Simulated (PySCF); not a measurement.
# C4H8OSi: results and run times by method

C4H8OSi (SMILES CC(=O)[SiH]1CC1) has 14 atoms, and is taken here as neutral and with spin multiplicity 1. An NMR calculation at the B3LYP/pcSseg-1 level (149 basis functions) took 11 s in PySCF, on 1 thread of an Arm Neoverse V2.

Neighbour distances include: Si–C 1.87 to 1.92 Å, C–O 1.21 Å, C–C 1.51 to 1.53 Å, Si–H 1.48 Å. NMR calculations, computed with PySCF 2.14.0 (with in-house routines). Settings: pcSseg-1 (149 functions); density fitting. Each one ran with 1 thread of an Arm Neoverse V2.
- KT2: 17 s; mean C shielding 118.9 ppm, mean H shielding 29.58 ppm, HOMO–LUMO gap 3.39 eV
- PBE: 17 s; mean C shielding 111.1 ppm, mean H shielding 29.56 ppm, HOMO–LUMO gap 3.18 eV
- B3LYP: 11 s; mean C shielding 110.9 ppm, mean H shielding 29.83 ppm, HOMO–LUMO gap 5.23 eV
- CAM-B3LYP: 15 s; mean C shielding 114.5 ppm, mean H shielding 29.81 ppm, HOMO–LUMO gap 8.27 eV
- PBE0: 11 s; mean C shielding 116.3 ppm, mean H shielding 29.67 ppm, HOMO–LUMO gap 5.68 eV

On like hardware and at like settings, PBE0 took about 0.61 times as long as PBE. A ratio under one can come from fewer iterations or a quieter host.

Times are wall-clock times, each measured once on a host shared with other jobs, which makes it rough. The results hold for the settings shown, and need not be converged.
